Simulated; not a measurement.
The cost of calculations on C2HF2In

C2HF2In (SMILES FC=[C]=[In][F]) has 6 atoms, and is taken here as neutral and with spin multiplicity 1. A run at the r²SCAN-D4/def2-SVP level (87 basis functions) took 1.6 s, on 2 threads of an Arm Neoverse V1.

Neighbour distances include: In–F 2.04 Å, In–C 2.33 Å, C–F 1.36 Å, C–C 1.30 Å. Single points, computed with an electronic-structure code. Hardware for each run: 2 threads of an Arm Neoverse V1.

Method     Basis                    Energy (hartree)  HOMO–LUMO gap (eV)  Wall time  Notes
r²SCAN-D4  def2-SVP (87 functions)  −466.25696        2.49                1.6 s      no search from other starts; core potential
HF         STO-3G (48 functions)    −5954.14625       –                   0.40 s

No ratio is drawn from the two times, since the runs differ in settings.

The r²SCAN-D4/def2-SVP run was launched with:
    dft run input.yaml --threads 2 --pin off --max-ram 5220MiB --events-out events.jsonl --progress --plain --runs-dir runs

Each time is the wall time of a single run on a shared host, where other jobs can slow it. The program was a development build of December 2026, and later builds may differ in speed. Unless noted, its times include a search for a lower state from other starts. The results hold for the settings shown, and need not be converged.
